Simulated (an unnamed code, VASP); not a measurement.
# What r²SCAN cost for MoRu

The system is a crystal of composition MoRu. A relaxation of cell and atoms at the r²SCAN level (2 atoms, 14×14×12 k mesh) finished in 2.4 min in the unnamed code, on 1 thread of an Arm Neoverse V1.

Starting cell: 2 atoms, space group P4/mmm, edges of 2.980, 2.980 and 3.321 Å, angles of 90°, 14.75 Å³ per atom. Relaxation of cell and atoms, run with the unnamed code. Settings: plane waves to 500 eV with PAW; a 14×14×12 k mesh; no spin polarisation. r²SCAN took 2.4 min on 1 thread of an Arm Neoverse V1. Result: relaxed volume 14.58 Å³/atom, no gap.

Starting cell: 4 atoms, edges of 2.788, 2.769 and 7.579 Å, angles of 90.7°, 90° and 90.2°, 14.63 Å³ per atom. Relaxation of cell and atoms, computed with VASP 6.6.1. Settings: plane waves to 500 eV with PAW (Mo_sv, Ru_pv); an 8×8×4 k mesh; no spin polarisation; PBE. Result: relaxed volume 14.81 Å³/atom, no gap.

The r²SCAN run was launched with `dft run input.yaml --threads 1 --pin off --max-ram 2560MiB --backend cpu --events-out ev --progress --plain --runs-dir out`.

Each time is the wall time of a single run on a host shared with other jobs, which makes it rough. The unnamed code was a development build of December 2026, and later builds may differ in speed. The results hold for the settings shown, and need not be converged.
